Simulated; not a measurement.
# PS at 14 levels of theory: results, times and hardware

PS has 2 atoms, and is taken here with a charge of +1 and with spin multiplicity 5, which need not be its ground state. A run at the CCSD(T)/def2-QZVPP level (140 basis functions) needed 5.5 s, on 4 threads of an AMD EPYC 7R43 (Zen 3).

Neighbour distances: P–S 2.14 Å. Single points, run with an electronic-structure code.

| Method | Basis | Energy (hartree) | Correlation energy (hartree) | Wall time | Hardware | Notes |
| --- | --- | --- | --- | --- | --- | --- |
| PBE | 6-31G (26 functions) | −738.64388 | – | 0.96 s | 1 thread, Arm Neoverse V2 | unrestricted |
| r²SCAN | 6-31G (26 functions) | −738.91884 | – | 2.6 s | 1 thread, Arm Neoverse V2 | unrestricted; also forces |
| HF | 6-31G (26 functions) | −737.79533 | – | 0.27 s | 1 thread, Arm Neoverse V2 | unrestricted |
| B3LYP | 6-31G (26 functions) | −739.00689 | – | 0.63 s | 1 thread, Arm Neoverse V2 | unrestricted |
| CAM-B3LYP | 6-31G (26 functions) | −738.98823 | – | 0.75 s | 1 thread, Arm Neoverse V2 | unrestricted |
| r²SCAN0 | 6-31G (26 functions) | −738.91498 | – | 1.7 s | 1 thread, Arm Neoverse V2 | unrestricted |
| B2PLYP | 6-31G (26 functions) | −738.67462 | – | 0.75 s | 1 thread, Arm Neoverse V2 | 10 frozen orbitals; unrestricted |
| MP2 | 6-31G (26 functions) | −737.83400 | −0.03867 | 0.81 s | 1 thread, Arm Neoverse V2 | 10 frozen orbitals; unrestricted; also forces |
| RPA@PBE | 6-31G (26 functions) | −737.90045 | −0.11497 | 1.9 s | 1 thread, Arm Neoverse V2 | 10 frozen orbitals; unrestricted |
| MRCISD+Q(8,6) | 6-31G (26 functions) | −737.84990 | – | 0.96 s | 1 thread, Arm Neoverse V2 | frozen core; restricted open-shell |
| CCSD(T) | 6-31G (26 functions) | −737.84912 | −0.05379 | 0.93 s | 1 thread, Arm Neoverse V2 | 10 frozen orbitals; unrestricted; also forces |
| CCSD(T) | def2-QZVPP (140 functions) | −738.18875 | −0.25983 | 5.5 s | 4 threads, AMD EPYC 7R43 (Zen 3) | 10 frozen orbitals; unrestricted |
| CCSDT(Q) | 6-31G (26 functions) | −737.84955 | −0.05422 | 2.5 s | 1 thread, Arm Neoverse V2 | 10 frozen orbitals; unrestricted |
| CCSDTQ | 6-31G (26 functions) | −737.84956 | −0.05423 | 24 s | 1 thread, Arm Neoverse V2 | 10 frozen orbitals; unrestricted |
| full CI | 6-31G (26 functions) | −737.84955 | – | 19 s | 1 thread, Arm Neoverse V2 | 10 frozen orbitals; restricted open-shell |

No ratio to PBE/6-31G is drawn for the higher levels, because of different hardware or settings or searches for a lower state. CCSDTQ/6-31G lies 0.44 millihartree below CCSD(T)/6-31G.

The CCSD(T)/def2-QZVPP run was launched with `dft run in.yaml --threads 4 --pin off --events-out ev --progress --plain --max-ram 9574MiB`.

Each time is the wall time of a single run on a shared host, where other jobs can slow it. The program was a development build of December 2026, and later builds may differ in speed. Unless noted, its times include a search for a lower state from other starts. Results belong to these settings; their convergence is not shown here.
